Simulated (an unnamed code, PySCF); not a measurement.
# What SVWN5 and MP2 cost for C3HF4

C3HF4 (SMILES F[C]=C(F)C(F)F) has 8 atoms, and is taken here as neutral and with spin multiplicity 2. A run at the MP2/6-31G level (65 basis functions) took 13 s in the unnamed code, on 1 thread of an Arm Neoverse V1.

Neighbour distances: C–F 1.29 to 1.36 Å, C–C 1.31 to 1.49 Å, C–H 1.10 Å. Single points with forces, run with the unnamed code. Settings: unrestricted. Hardware for each run: 1 thread of an Arm Neoverse V1.

| Method | Basis | Energy (hartree) | Correlation energy (hartree) | Dipole (D) | Wall time | Notes |
| --- | --- | --- | --- | --- | --- | --- |
| SVWN5 | def2-SVP (103 functions) | −510.20985 | – | 1.18 | 11 s |  |
| r²SCAN | def2-SVP (103 functions) | −513.52838 | – | 1.19 | 47 s |  |
| HF | def2-SVP (103 functions) | −511.41178 | – | 1.48 | 9.6 s |  |
| B3LYP | 6-31G* (107 functions) | −514.13409 | – | 1.12 | 29 s |  |
| PBE0 | def2-SVP (103 functions) | −513.25127 | – | 1.23 | 27 s |  |
| MP2 | 6-31G (65 functions) | −512.35353 | −0.70037 | – | 13 s | 7 frozen orbitals |

No ratio to SVWN5/def2-SVP is drawn for the higher levels, because of different settings or searches for a lower state. ⟨S²⟩ of the unrestricted determinant reaches 1.01, against 0.75 for a pure spin state.

The geometry is the same as above. Single points, computed with PySCF 2.14.0. Settings: def2-SVP (103 functions); unrestricted. Each one ran with 1 thread of an Intel Xeon Platinum 8488C (Sapphire Rapids).

| Method | Energy (hartree) | Dipole (D) | Notes |
| --- | --- | --- | --- |
| ωB97M-V | −513.61827 | 1.21 |  |
| B2PLYP | −513.34103 | – | 7 frozen orbitals |

The MP2/6-31G run was launched with `dft run run.yaml --threads 1 --pin off --max-ram 2610MiB --events-out events.jsonl --progress --plain --runs-dir runs`.

Each time is the wall time of a single run on a host shared with other jobs, which makes it rough. The unnamed code was a development build of December 2026, and later builds may differ in speed. Unless noted, its times include a search for a lower state from other starts. The results hold for the settings shown, and need not be converged.
